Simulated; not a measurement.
# CGaMgN at 3 levels of theory: results, times and hardware

CGaMgN (SMILES [C-]1=[N][Mg][Ga+]1) has 4 atoms, and is taken here as neutral and with spin multiplicity 1. A run at the CCSD(T)/def2-TZVPP level (142 basis functions) finished in 81 s, on 1 thread of an Arm Neoverse V1. Every run below took under five minutes.

Neighbour distances: Mg–Ga 2.64 Å, Ga–C 2.14 Å, Mg–N 2.23 Å, C–N 1.19 Å. Single points, run with an electronic-structure code. Each run used 1 thread of an Arm Neoverse V1.
- r²SCAN-D4 (def2-SVP, 78 functions; no search from other starts): 2.8 s; energy −2217.28204 hartree
- HF (STO-3G, 37 functions): 1.2 s; energy −2189.02078 hartree

No cost ratio is given, since the runs differ in settings.

Another geometry was used too. Neighbour distances: Mg–Ga 2.98 Å, Ga–C 2.29 Å, Mg–N 2.23 Å, C–N 1.18 Å. Single point, computed with an electronic-structure code. Settings: def2-TZVPP (142 functions). CCSD(T) (12 frozen orbitals) took 81 s on 1 thread of an Arm Neoverse V1. Result: energy −2215.96962 hartree, correlation energy −0.77602 hartree.

The CCSD(T)/def2-TZVPP run was launched with `dft run input.yaml --threads 1 --pin off --max-ram 2610MiB --events-out events.jsonl --progress --plain --runs-dir runs`.

Each time is the wall time of a single run on a shared host, where other jobs can slow it. The times of the program are those of a development build of December 2026. Unless noted, its times include a search for a lower state from other starts. Results belong to these settings; their convergence is not shown here.
